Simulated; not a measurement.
# CB2: results and run times by method

CB2 has 3 atoms, and is taken here with a charge of −1 and with spin multiplicity 2. A run at the CCSD(T)/def2-TZVPPD level (111 basis functions) needed 2.6 s, on 4 threads of an Arm Neoverse V2, building on an earlier run. Every run below took under ten seconds.

Neighbour distances: B–C 1.40 Å, B–B 1.75 Å. Single points, computed with an electronic-structure code. Settings: unrestricted. Hardware for each run: 4 threads of an Arm Neoverse V2.

| Method | Basis | Energy (hartree) | Correlation energy (hartree) | Wall time | Notes |
| --- | --- | --- | --- | --- | --- |
| PBE-D4 | def2-TZVPD (111 functions) | −87.54142 | – | 0.70 s | no search from other starts; started from an earlier run; also forces |
| revPBE-D4 | def2-TZVPD (111 functions) | −87.65787 | – | 0.65 s | no search from other starts; started from an earlier run |
| r²SCAN-D4 | def2-TZVPD (111 functions) | −87.61095 | – | 1.4 s | no search from other starts; started from an earlier run |
| HF | 6-31G (27 functions) | −86.97205 | – | 0.10 s | no search from other starts |
| PBE0-D4 | def2-TZVPD (111 functions) | −87.54315 | – | 1.1 s | started from an earlier run |
| r²SCAN0-D4 | def2-TZVPD (111 functions) | −87.59742 | – | 2.6 s | no search from other starts; started from an earlier run |
| r²SCANh-D4 | def2-TZVPD (111 functions) | −87.60535 | – | 1.5 s | no search from other starts; started from an earlier run |
| PBE-QIDH | def2-TZVPD (111 functions) | −87.51774 | – | 1.2 s | 3 frozen orbitals; no search from other starts; started from an earlier run |
| MP2 | def2-TZVPD (111 functions) | −87.39649 | −0.32365 | 0.40 s | 3 frozen orbitals; no search from other starts; started from an earlier run |
| RPA@PBE | def2-TZVPD (111 functions) | −87.60722 | −0.56150 | 0.85 s | 3 frozen orbitals; no search from other starts; started from an earlier run |
| CCSD(T) | def2-TZVPPD (111 functions) | −87.44255 | −0.36971 | 2.6 s | 3 frozen orbitals; no search from other starts; started from an earlier run |

No ratio to PBE-D4/def2-TZVPD is drawn for the higher levels, since the runs differ in settings. The highest filled level lies above zero in at least one run, where the extra charge is then held only by the finite basis. ⟨S²⟩ of the unrestricted determinant reaches 1.28, against 0.75 for a pure spin state. The T1 diagnostic reaches 0.067, so coupled cluster is less dependable here than usual.

The CCSD(T)/def2-TZVPPD run was launched with `dft run in.yaml --threads 4 --pin off --events-out ev --progress --plain --max-ram 3916MiB`.

Times are wall-clock times, each measured once on a shared host, where other jobs can slow it. The times of the program are those of a development build of December 2026. Unless noted, its times include a search for a lower state from other starts. The results hold for the settings shown, and need not be converged.
